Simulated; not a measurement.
# GdO at 3 levels of theory: results, times and hardware

The system is a crystal of composition GdO. A run at the r²SCAN+U level (2 atoms, 9×9×9 k mesh) took 8.6 min, on 1 thread of an Intel Xeon at 2.3 GHz. Every run below took under ten minutes.

Cell: 2 atoms, space group R-3m, edges of 4.055 Å, angles of 34.3°, 9.43 Å³ per atom. Single points with forces and stress, computed with an electronic-structure code. Settings: spin-polarised.
- LDA (plane waves to 420 eV with PAW; 9×9×9 mesh; total moment held; also populations): 7.0 s on 2 threads of an Arm Neoverse V2; no gap, pressure 73.2 GPa, net moment 1.75 μB
- PBE (plane waves to 420 eV with PAW; 13×13×13 mesh): 16 s on 1 thread of an Intel Xeon at 2.3 GHz; no gap, pressure 133.8 GPa, net moment 6.38 μB
- r²SCAN+U (plane waves to 500 eV with PAW; 9×9×9 mesh; U = 7 eV on Gd; total moment held): 8.6 min on 1 thread of an Intel Xeon at 2.3 GHz; no gap, pressure 149.3 GPa, net moment 1.00 μB

No ratio to PBE is drawn for r²SCAN+U, since the runs differ in settings.

The r²SCAN+U run was launched with `dft run input.yaml --threads 1 --pin off --max-ram 3584MiB --backend cpu --events-out ev --progress --plain --runs-dir out`.

Each time is the wall time of a single run on a host shared with other jobs, which makes it rough. The program was a development build of December 2026, and later builds may differ in speed. With spin, its times can include a search for a lower state. Some runs may not have reached the lowest state. The results hold for the settings shown, and need not be converged.
